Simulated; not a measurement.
The cost of calculations on C3H4ClN

C3H4ClN (SMILES N=C1CC1Cl) has 9 atoms, and is taken here as neutral and with spin multiplicity 1. A run at the CCSD(T)/def2-TZVPP level (222 basis functions) needed 98 s, on 2 threads of an AMD EPYC 7B13 (Zen 3). Every run below took under five minutes.

Neighbour distances include: C–Cl 1.75 Å, C–N 1.25 Å, C–C 1.46 to 1.53 Å, N–H 1.02 Å. Single points, computed with an electronic-structure code. Each run used 2 threads of an AMD EPYC 7B13 (Zen 3).

Method      Basis                         Energy (hartree)  Correlation energy (hartree)  HOMO–LUMO gap (eV)  Dipole (D)  Wall time  Notes
BLYP-D4     def2-TZVPP (222 functions)    −631.62931        –                             3.80                –           2.3 s
revPBE-D4   def2-TZVPP (222 functions)    −631.57893        –                             3.77                –           2.1 s
B97M-V      def2-TZVPP (222 functions)    −631.56001        –                             4.47                –           8.5 s
r²SCAN-D4   def2-TZVPP (222 functions)    −631.55372        –                             4.19                1.70        5.0 s      also forces
HF          x2c-TZVPPall (222 functions)  −631.36248        –                             –                   1.93        3.7 s      also forces
HSE06-D4    def2-TZVPP (222 functions)    −631.31765        –                             5.41                –           3.7 s
PBE0-D4     def2-TZVPP (222 functions)    −631.33526        –                             6.19                –           3.6 s
r²SCANh-D4  def2-TZVPP (222 functions)    −631.54313        –                             5.10                –           5.5 s
B2PLYP      def2-TZVPP (222 functions)    −631.40334        –                             –                   –           6.0 s      9 frozen orbitals
MP2         def2-QZVPP (418 functions)    −630.83429        −0.93550                      –                   –           22 s       9 frozen orbitals
RPA@PBE     def2-TZVPP (222 functions)    −631.22474        −1.39685                      –                   –           5.5 s      9 frozen orbitals
CCSD(T)     def2-TZVPP (222 functions)    −630.82831        −0.94966                      –                   –           98 s       9 frozen orbitals

On like hardware and at like settings, B2PLYP/def2-TZVPP took about 2.6 times as long as BLYP-D4/def2-TZVPP, RPA@PBE/def2-TZVPP about 2.4 times and CCSD(T)/def2-TZVPP about 42 times. No ratio to BLYP-D4/def2-TZVPP is drawn for r²SCAN-D4/def2-TZVPP or MP2/def2-QZVPP, since the runs differ in settings.

The CCSD(T)/def2-TZVPP run was launched with:
    dft run in.yaml --threads 2 --pin off --events-out ev --progress --plain --max-ram 4352MiB

Each time is the wall time of a single run on a shared host, where other jobs can slow it. The program was a development build of December 2026, and later builds may differ in speed. Unless noted, its times include a search for a lower state from other starts. The results hold for the settings shown, and need not be converged.
